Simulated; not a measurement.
# Cs8Pb6Bi2Br24 at 2 levels of theory: results, times and hardware

The system is a supercell of composition Cs8Pb6Bi2Br24. A run at the HSE06 level (40 atoms, 1×1×1 shifted k mesh) finished in 28 s, on one NVIDIA H100 GPU and 4 threads of an AMD EPYC 7R13 (Zen 3). Every run below took under a minute.

Cell: 40 atoms, edges of 11.763 Å, angles of 90°, 40.69 Å³ per atom. Single point with forces, populations and analysis of states, run with an electronic-structure code. Settings: plane waves to 420 eV with PAW; a 1×1×1 shifted k mesh; no spin polarisation; symmetry off. HSE06 took 28 s on one NVIDIA H100 GPU and 4 threads of an AMD EPYC 7R13 (Zen 3). Result: largest force 0.055 eV/Å.

At one k point in this cell, the results of HSE06 may be off.

Starting cell: 40 atoms, edges of 11.763 Å, angles of 90°, 40.69 Å³ per atom. Its atoms' positions may differ from those above. Relaxation of the atoms, run with an electronic-structure code. Further output: populations. Settings: plane waves to 420 eV with PAW; a 1×1×1 shifted k mesh; no spin polarisation; symmetry off. PBEsol took 25 s on one NVIDIA H100 GPU and 4 threads of an AMD EPYC 7R13 (Zen 3). Result: gap 0.50 eV.

The HSE06 run was launched with `dft run in.yaml --threads 4 --pin off --max-ram 38950MiB --runs-dir r --events-out ev --progress --plain --backend cuda --devices 0, --max-vram 37GiB`.

Times are wall-clock times, each measured once on a host shared with other jobs, which makes it rough. Other jobs may have used the GPU too. The program was a development build of December 2026, and later builds may differ in speed. Gaps lie between the cell's highest filled and lowest empty level on the k mesh. Results belong to these settings; their convergence is not shown here.
